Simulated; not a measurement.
# C3H16N4OTi at 8 levels of theory: results, times and hardware

C3H16N4OTi has 25 atoms, and is taken here as neutral and with spin multiplicity 1. A run at the CCSD(T)/def2-TZVPP level finished in 2.4 min, on one NVIDIA H100 GPU and 4 threads of an AMD EPYC 7R13 (Zen 3). Every run below took under five minutes.

Neighbour distances include: Ti–N 1.86 to 1.95 Å, Ti–C 2.80 Å, C–O 1.39 Å, C–N 1.44 Å. No bond of normal length joins C2H12N4Ti and CH4O, which come within 1.82 Å. Single points, run with an electronic-structure code. Settings: def2-TZVPP. Each run used one NVIDIA H100 GPU and 4 threads of an AMD EPYC 7R13 (Zen 3).

| Method | Energy (hartree) | Dipole (D) | Wall time | Notes |
| --- | --- | --- | --- | --- |
| PBE-D4 | −1267.23795 | 1.99 | 5.6 s | also forces |
| r²SCAN-D4 | −1267.69304 | 2.02 | 8.0 s | also forces |
| B3LYP-D4 | −1268.01233 | 2.02 | 5.9 s | also forces |
| PBE0-D4 | −1267.26613 | 2.02 | 7.8 s | also forces |
| ωB97M-V | −1267.68197 | 1.99 | 7.7 s | also forces |
| B2PLYP | −1267.43708 | – | 6.6 s |  |
| MP2 | −1266.34604 | – | 5.7 s |  |
| CCSD(T) | −1266.50325 | – | 2.4 min |  |

No ratio to PBE-D4 is drawn for the higher levels, because of different settings or a GPU on a shared host.

Each time is the wall time of a single run on a host shared with other jobs, which makes it rough. Other jobs may have used the GPU too. The program was a development build of December 2026, and later builds may differ in speed. Unless noted, its times include a search for a lower state from other starts. The results hold for the settings shown, and need not be converged.
